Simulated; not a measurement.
Timings for GeSi2H3OF: HF and r²SCAN

GeSi2H3OF has 8 atoms, and is taken here as neutral and with spin multiplicity 1. A run at the r²SCAN-D4/def2-SVP level (111 basis functions) needed 3.3 s, on 2 threads of an Arm Neoverse V1.

Neighbour distances include: Ge–Si 2.45 Å, Ge–F 1.87 Å, Ge–O 2.31 Å, Si–O 1.62 to 1.75 Å. Single points, run with an electronic-structure code. Each run used 2 threads of an Arm Neoverse V1.

Method     Basis                     Energy (hartree)  Wall time  Notes
r²SCAN-D4  def2-SVP (111 functions)  −2832.16794       3.3 s      no search from other starts
HF         STO-3G (49 functions)     −2796.52836       0.32 s

No cost ratio is given, since the runs differ in settings.

The r²SCAN-D4/def2-SVP run was launched with:
    dft run input.yaml --threads 2 --pin off --max-ram 4350MiB --events-out events.jsonl --progress --plain --runs-dir runs

Each time is the wall time of a single run on a shared host, where other jobs can slow it. The program was a development build of December 2026, and later builds may differ in speed. Unless noted, its times include a search for a lower state from other starts. Results belong to these settings; their convergence is not shown here.
